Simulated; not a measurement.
# What PBE and r²SCAN cost for Mg3Cd

The system is a crystal of composition Mg3Cd. A relaxation of cell and atoms at the r²SCAN level (4 atoms, 15×15×4 k mesh) needed 2.9 min, on 1 thread of an Arm Neoverse V1. Every run below took under five minutes.

Starting cell: 4 atoms, space group P-6m2, edges of 3.182, 3.182 and 10.028 Å, angles of 90°, 90° and 120°, 21.98 Å³ per atom. Relaxations of cell and atoms, run with an electronic-structure code. Further output: fields on a grid. Settings: no spin polarisation.

| Method | Basis | k mesh | Relaxed volume (Å³/atom) | Gap (eV) | Wall time | Hardware |
| --- | --- | --- | --- | --- | --- | --- |
| PBE | PAW, 420 eV | 18×18×4 | 22.60 | none | 2.9 min | 1 thread, Arm Neoverse N1 |
| r²SCAN | PAW, 500 eV | 15×15×4 | 22.02 | none | 2.9 min | 1 thread, Arm Neoverse V1 |

No ratio is drawn from the two times, since the runs differ in hardware and settings.

The r²SCAN run was launched with `dft run input.yaml --threads 1 --pin off --max-ram 2560MiB --backend cpu --events-out ev --progress --plain --runs-dir out`.

Times are wall-clock times, each measured once on a host shared with other jobs, which makes it rough. The times of the program are those of a development build of December 2026. The results hold for the settings shown, and need not be converged.
